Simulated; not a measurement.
# C2H7FSi2 at 11 levels of theory: results, times and hardware

C2H7FSi2 (SMILES FC=C([SiH3])[SiH3]) has 12 atoms, and is taken here as neutral and with spin multiplicity 1. A run at the CCSD(T)/def2-TZVPP level (275 basis functions) finished in 3.3 min, on 4 threads of an Arm Neoverse V1. Every run below took under five minutes.

Neighbour distances include: Si–C 1.86 to 1.87 Å, C–F 1.34 Å, C–C 1.33 Å, Si–H 1.48 to 1.49 Å. Single points, computed with an electronic-structure code. Each run used 4 threads of an Arm Neoverse V1.

| Method | Basis | Energy (hartree) | Correlation energy (hartree) | HOMO–LUMO gap (eV) | Dipole (D) | Wall time | Notes |
| --- | --- | --- | --- | --- | --- | --- | --- |
| LDA | def2-TZVPP (275 functions) | −755.58664 | – | 5.00 | – | 1.4 s |  |
| BLYP-D4 | def2-TZVPP (275 functions) | −759.27520 | – | 5.07 | – | 2.4 s |  |
| B97M-V | def2-TZVPP (275 functions) | −759.12966 | – | 5.57 | – | 11 s |  |
| r²SCAN-D4 | def2-TZVPP (275 functions) | −759.16900 | – | 5.50 | 0.84 | 6.0 s | also forces |
| HSE06-D4 | def2-TZVPP (275 functions) | −758.85505 | – | 6.46 | – | 4.0 s |  |
| PBE0-D4 | def2-TZVPP (275 functions) | −758.87787 | – | 7.24 | – | 3.6 s |  |
| r²SCAN0-D4 | def2-TZVPP (275 functions) | −759.14011 | – | 7.51 | – | 6.0 s |  |
| PBE-QIDH | def2-TZVPP (275 functions) | −758.67508 | – | – | – | 6.5 s | 13 frozen orbitals |
| MP2 | def2-QZVPP (521 functions) | −758.09309 | −0.88312 | – | – | 28 s | 13 frozen orbitals |
| RPA@PBE | def2-TZVPP (275 functions) | −758.52011 | −1.40692 | – | – | 6.5 s | 13 frozen orbitals |
| CCSD(T) | def2-TZVPP (275 functions) | −758.09205 | −0.90800 | – | – | 3.3 min | 13 frozen orbitals |

With matching settings and hardware, PBE-QIDH/def2-TZVPP took about 4.7 times as long as LDA/def2-TZVPP, RPA@PBE/def2-TZVPP about 4.7 times and CCSD(T)/def2-TZVPP about 140 times. No ratio to LDA/def2-TZVPP is drawn for r²SCAN-D4/def2-TZVPP or MP2/def2-QZVPP, since the runs differ in settings.

The CCSD(T)/def2-TZVPP run was launched with `dft run in.yaml --threads 4 --pin off --events-out ev --progress --plain --max-ram 10444MiB`.

Times are wall-clock times, each measured once on a host shared with other jobs, which makes it rough. The times of the program are those of a development build of December 2026. Unless noted, its times include a search for a lower state from other starts. Results belong to these settings; their convergence is not shown here.
